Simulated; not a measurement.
# The cost of calculations on HfN2

HfN2 has 3 atoms, and is taken here as neutral and with spin multiplicity 3, which need not be its ground state. A run at the RPA@PBE/def2-SVP level (60 basis functions) needed 16 s, on 1 thread of an AMD EPYC 7R13 (Zen 3).

Neighbour distances: Hf–N 1.96 Å. Single points, computed with an electronic-structure code. Settings: def2-SVP (60 functions); unrestricted; core potential. Hardware for each run: 1 thread of an AMD EPYC 7R13 (Zen 3).

| Method | Energy (hartree) | Correlation energy (hartree) | Dipole (D) | Wall time | Notes |
| --- | --- | --- | --- | --- | --- |
| PBE | −157.11698 | – | – | 21 s |  |
| r²SCAN | −157.16494 | – | 6.52 | 53 s | also forces |
| HF | −156.08655 | – | – | 12 s |  |
| B3LYP | −157.21415 | – | – | 26 s |  |
| BHLYP | −157.00868 | – | – | 38 s |  |
| PBE0 | −157.05091 | – | 7.05 | 15 s | also forces |
| B2PLYP | −156.90059 | – | – | 61 s | 6 frozen orbitals |
| RPA@PBE | −156.63972 | −0.70258 | – | 16 s | 6 frozen orbitals |

No ratio to PBE is drawn for the higher levels, because of different settings or searches for a lower state. ⟨S²⟩ of the unrestricted determinant reaches 3.46, against 2.00 for a pure spin state.

The RPA@PBE run was launched with `dft run in.yaml --threads 1 --pin off --events-out ev --progress --plain --max-ram 2816MiB --backend cpu`.

Times are wall-clock times, each measured once on a host shared with other jobs, which makes it rough. The times of the program are those of a development build of December 2026. Unless noted, its times include a search for a lower state from other starts. Results belong to these settings; their convergence is not shown here.
